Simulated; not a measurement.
# What PBE and CCSD(T) cost for C2H5O

C2H5O has 8 atoms, and is taken here as neutral and with spin multiplicity 2. A run at the CCSD(T)/def2-TZVPP level (163 basis functions) finished in 33 s, on 2 threads of an Intel Xeon 6975P-C (Granite Rapids). Every run below took under a minute.

Neighbour distances: C–O 1.20 Å, C–H 1.08 to 1.11 Å. No bond of normal length joins CH2O and CH3, which come within 3.06 Å. Single points, computed with an electronic-structure code. Settings: unrestricted. Each run used 2 threads of an Intel Xeon 6975P-C (Granite Rapids).

| Method | Basis | Energy (hartree) | Correlation energy (hartree) | Wall time | Notes |
| --- | --- | --- | --- | --- | --- |
| BLYP-D4 | def2-TZVPP (163 functions) | −154.36339 | – | 1.1 s |  |
| PBE-D4 | def2-TZVPP (163 functions) | −154.21340 | – | 1.2 s |  |
| B97M-V | def2-TZVPP (163 functions) | −154.38021 | – | 3.7 s |  |
| r²SCAN-D4 | def2-TZVPP (163 functions) | −154.31817 | – | 1.9 s |  |
| B3LYP-D4 | def2-TZVPP (163 functions) | −154.41957 | – | 1.4 s |  |
| PBE0-D4 | def2-TZVPP (163 functions) | −154.22287 | – | 1.6 s |  |
| ωB97M-V | def2-TZVPP (163 functions) | −154.32946 | – | 3.8 s |  |
| B2PLYP | def2-TZVPP (163 functions) | −154.28098 | – | 2.2 s | 3 frozen orbitals |
| MP2 | def2-QZVPP (321 functions) | −154.09505 | −0.59205 | 12 s | 3 frozen orbitals |
| RPA@PBE | def2-TZVPP (163 functions) | −154.38918 | −0.92611 | 2.1 s | 3 frozen orbitals |
| CCSD(T) | def2-TZVPP (163 functions) | −154.10053 | −0.60507 | 33 s | 3 frozen orbitals |

No ratio to PBE-D4/def2-TZVPP is drawn for the higher levels, because of different settings or searches for a lower state.

The CCSD(T)/def2-TZVPP run was launched with `dft run in.yaml --threads 2 --pin off --events-out ev --progress --plain --max-ram 4352MiB`.

Times are wall-clock times, each measured once on a shared host, where other jobs can slow it. The program was a development build of December 2026, and later builds may differ in speed. Unless noted, its times include a search for a lower state from other starts. The results hold for the settings shown, and need not be converged.
